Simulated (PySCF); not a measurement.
# Timings for C5H7N: KT3, PBE0 and more

C5H7N (SMILES C#CC1CCN1) has 13 atoms, and is taken here as neutral and with spin multiplicity 1. An NMR calculation at the PBE0/pcSseg-1 level (137 basis functions) took 12 s in PySCF, on 1 thread of an Arm Neoverse V1. Every run below took under a minute.

Neighbour distances: C–N 1.46 to 1.47 Å, C–C 1.20 to 1.54 Å, N–H 1.01 Å, C–H 1.05 to 1.10 Å. NMR calculations, run with PySCF 2.14.0 (with in-house routines). Settings: density fitting. Each run used 1 thread of an Arm Neoverse V1.
- KT3 (6-311+G(2d,p), 204 functions): 37 s; mean C shielding 133.2 ppm, mean H shielding 29.04 ppm, HOMO–LUMO gap 4.92 eV
- PBE0 (pcSseg-1, 137 functions; also field gradients): 12 s; mean C shielding 126.9 ppm, mean H shielding 28.90 ppm, HOMO–LUMO gap 7.42 eV
- ωB97X-D (pcSseg-1, 137 functions; also fields on a grid): 18 s; mean C shielding 127.3 ppm, mean H shielding 29.07 ppm, HOMO–LUMO gap 11.15 eV

No ratio to KT3/6-311+G(2d,p) is drawn for PBE0/pcSseg-1 or ωB97X-D/pcSseg-1, since the runs differ in settings.

Times are wall-clock times, each measured once on a host shared with other jobs, which makes it rough. Results belong to these settings; their convergence is not shown here.
